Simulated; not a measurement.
# The cost of calculations on CH4Al2B

CH4Al2B (SMILES [BH]1[CH][AlH][AlH]1) has 8 atoms, and is taken here as neutral and with spin multiplicity 2. A run at the r²SCAN-D4/def2-SVP level (84 basis functions) took 4.2 s, on 2 threads of an Intel Xeon Platinum 8259CL (Cascade Lake). Every run below took under ten seconds.

Neighbour distances include: Al–Al 2.57 Å, Al–C 1.96 Å, Al–B 2.09 Å, B–C 1.48 Å. Single points, computed with an electronic-structure code. Settings: unrestricted. Each one ran with 2 threads of an Intel Xeon Platinum 8259CL (Cascade Lake).

| Method | Basis | Energy (hartree) | Wall time | Notes |
| --- | --- | --- | --- | --- |
| r²SCAN-D4 | def2-SVP (84 functions) | −549.80609 | 4.2 s | no search from other starts |
| HF | STO-3G (32 functions) | −541.95471 | 1.0 s |  |

No cost ratio is given, since the runs differ in settings.

The r²SCAN-D4/def2-SVP run was launched with `dft run input.yaml --threads 2 --pin off --max-ram 4350MiB --events-out events.jsonl --progress --plain --runs-dir runs`.

Times are wall-clock times, each measured once on a host shared with other jobs, which makes it rough. The times of the program are those of a development build of December 2026. Unless noted, its times include a search for a lower state from other starts. Results belong to these settings; their convergence is not shown here.
